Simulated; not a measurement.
# PNH4O: results and run times by method

PNH4O (SMILES N[PH2+][O-]) has 7 atoms, and is taken here as neutral and with spin multiplicity 3, which need not be its ground state. A run at the PBE0/def2-TZVPD level (156 basis functions) took 50 s, on 2 threads of an AMD EPYC (Zen 3).

Neighbour distances: P–O 1.48 Å, P–N 1.67 Å, P–H 1.41 Å, N–H 1.01 Å. Single point, computed with an electronic-structure code. Settings: def2-TZVPD (156 functions); unrestricted. PBE0 took 50 s on 2 threads of an AMD EPYC (Zen 3). Result: energy −473.33483 hartree.

Another geometry was used too. Neighbour distances: P–O 1.46 Å, P–N 1.68 Å, P–H 1.38 Å, N–H 1.01 Å. Single point, computed with an electronic-structure code. Settings: def2-SVP (66 functions); unrestricted; no search from other starts. r²SCAN-D4 took 3.9 s on 2 threads of an AMD EPYC (Zen 3). Result: energy −473.19014 hartree.

The PBE0/def2-TZVPD run was launched with `dft run input.yaml --threads 2 --pin off --max-ram 4350MiB --events-out events.jsonl --progress --plain --runs-dir runs`.

Each time is the wall time of a single run on a host shared with other jobs, which makes it rough. The times of the program are those of a development build of December 2026. Unless noted, its times include a search for a lower state from other starts. Results belong to these settings; their convergence is not shown here.
